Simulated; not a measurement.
The cost of calculations on AlH2F

AlH2F has 4 atoms, and is taken here as neutral and with spin multiplicity 1. A run at the CCSD(T)/def2-QZVPP level (187 basis functions) needed 24 s, on 1 thread of an Arm Neoverse N1. Every run below took under a minute.

Neighbour distances: Al–F 1.67 Å. No bond of normal length joins AlF, H and H, which come within 1.93 Å. Single points, computed with an electronic-structure code.

Method          Basis                       Energy (hartree)  Correlation energy (hartree)  Dipole (D)  Wall time  Hardware                   Notes
PBE             cc-pVDZ (42 functions)      −343.18322        –                             –           0.93 s     1 thread, Arm Neoverse V2  unrestricted
revPBE          cc-pVDZ (42 functions)      −343.33433        –                             –           1.1 s      1 thread, Arm Neoverse V2  unrestricted
r²SCAN          cc-pVDZ (42 functions)      −343.34645        –                             3.38        4.4 s      1 thread, Arm Neoverse V2  unrestricted; also forces
HF              cc-pVDZ (42 functions)      −342.45878        –                             –           0.42 s     1 thread, Arm Neoverse V2  unrestricted
B3LYP           cc-pVDZ (42 functions)      −343.44164        –                             –           1.4 s      1 thread, Arm Neoverse V2  unrestricted
BHLYP           cc-pVDZ (42 functions)      −343.37468        –                             –           2.0 s      1 thread, Arm Neoverse V2  unrestricted
PBE0            cc-pVDZ (42 functions)      −343.20257        –                             3.49        1.9 s      1 thread, Arm Neoverse V2  unrestricted; also forces
B2PLYP          cc-pVDZ (42 functions)      −343.21865        –                             –           4.1 s      1 thread, Arm Neoverse V2  6 frozen orbitals; unrestricted
MP2             cc-pVDZ (42 functions)      −342.71992        −0.26613                      –           0.21 s     1 thread, Arm Neoverse V2  6 frozen orbitals
RPA@PBE         cc-pVDZ (42 functions)      −342.87564        −0.44752                      –           1.5 s      1 thread, Arm Neoverse V2  6 frozen orbitals; unrestricted
SC-NEVPT2(4,9)  6-31G (26 functions)        −342.58994        –                             –           5.5 s      1 thread, Arm Neoverse V2  frozen core
CCSD            cc-pVDZ (42 functions)      −342.74417        −0.28538                      –           1.7 s      1 thread, Arm Neoverse V2  6 frozen orbitals; unrestricted
CCSD(T)         cc-pVDZ (42 functions)      −342.75085        −0.29706                      –           0.93 s     1 thread, Arm Neoverse V2  6 frozen orbitals; also forces
CCSD(T)         def2-QZVPP (187 functions)  −342.93460        −0.40985                      –           24 s       1 thread, Arm Neoverse N1  6 frozen orbitals
CCSDT(Q)        cc-pVDZ (42 functions)      −342.75239        −0.29360                      –           27 s       1 thread, Arm Neoverse V2  6 frozen orbitals; unrestricted

No ratio to PBE/cc-pVDZ is drawn for the higher levels, because of different hardware or settings or searches for a lower state. ⟨S²⟩ of the unrestricted determinant reaches 0.48, against 0.00 for a pure spin state. MP2/cc-pVDZ gives 90 % of the correlation energy of CCSD(T)/cc-pVDZ. The T1 diagnostic reaches 0.083, so coupled cluster is less dependable here than usual.

The CCSD(T)/def2-QZVPP run was launched with:
    dft run in.yaml --threads 1 --pin off --events-out ev --progress --plain --max-ram 2393MiB

Each time is the wall time of a single run on a shared host, where other jobs can slow it. The program was a development build of December 2026, and later builds may differ in speed. Unless noted, its times include a search for a lower state from other starts. The results hold for the settings shown, and need not be converged.
